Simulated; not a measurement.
What HF and r²SCAN cost for GaBNH5

GaBNH5 (SMILES [BH3-][NH2+][Ga]) has 8 atoms, and is taken here as neutral and with spin multiplicity 1. A run at the r²SCAN-D4/def2-SVP level (85 basis functions) finished in 3.0 s, on 1 thread of an Arm Neoverse V1. Every run below took under ten seconds.

Neighbour distances: Ga–N 2.11 Å, B–N 1.62 Å, N–H 1.02 Å, B–H 1.19 to 1.23 Å. Single points, computed with an electronic-structure code. Hardware for each run: 1 thread of an Arm Neoverse V1.

Method     Basis                    Energy (hartree)  HOMO–LUMO gap (eV)  Wall time  Notes
r²SCAN-D4  def2-SVP (85 functions)  −2007.11373       4.30                3.0 s      no search from other starts
HF         STO-3G (33 functions)    −1981.86703       –                   0.68 s

No cost ratio is given, since the runs differ in settings.

The r²SCAN-D4/def2-SVP run was launched with:
    dft run input.yaml --threads 1 --pin off --max-ram 2610MiB --events-out events.jsonl --progress --plain --runs-dir runs

Each time is the wall time of a single run on a shared host, where other jobs can slow it. The times of the program are those of a development build of December 2026. Unless noted, its times include a search for a lower state from other starts. The results hold for the settings shown, and need not be converged.
